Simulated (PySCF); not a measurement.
How long does B3LYP take for Si3H7Br?

Si3H7Br (SMILES [SiH3][SiH2][SiH2]Br) has 11 atoms, and is taken here as neutral and with spin multiplicity 1. An NMR calculation at the B3LYP/pcSseg-2 level (290 basis functions) needed 77 s in PySCF, on 1 thread of an Arm Neoverse N1. Every run below took under five minutes.

Neighbour distances: Si–Br 2.24 Å, Si–Si 2.34 to 2.35 Å, Si–H 1.49 to 1.50 Å. NMR calculations, run with PySCF 2.14.0 (with in-house routines). Settings: pcSseg-2 (290 functions); density fitting.

Method  Mean H shielding (ppm)  HOMO–LUMO gap (eV)  Wall time  Hardware
B97-D   27.31                   4.96                77 s       1 thread, Arm Neoverse N1
PBE     26.95                   4.85                80 s       1 thread, Arm Neoverse N1
B3LYP   27.34                   6.39                77 s       1 thread, Arm Neoverse N1
PBE0    27.13                   6.77                28 s       1 thread, Intel Xeon 6975P-C (Granite Rapids)

On like hardware and at like settings, B3LYP took about as long as PBE. No ratio to PBE is drawn for PBE0, since the runs differ in hardware.

Each time is the wall time of a single run on a host shared with other jobs, which makes it rough. The results hold for the settings shown, and need not be converged.
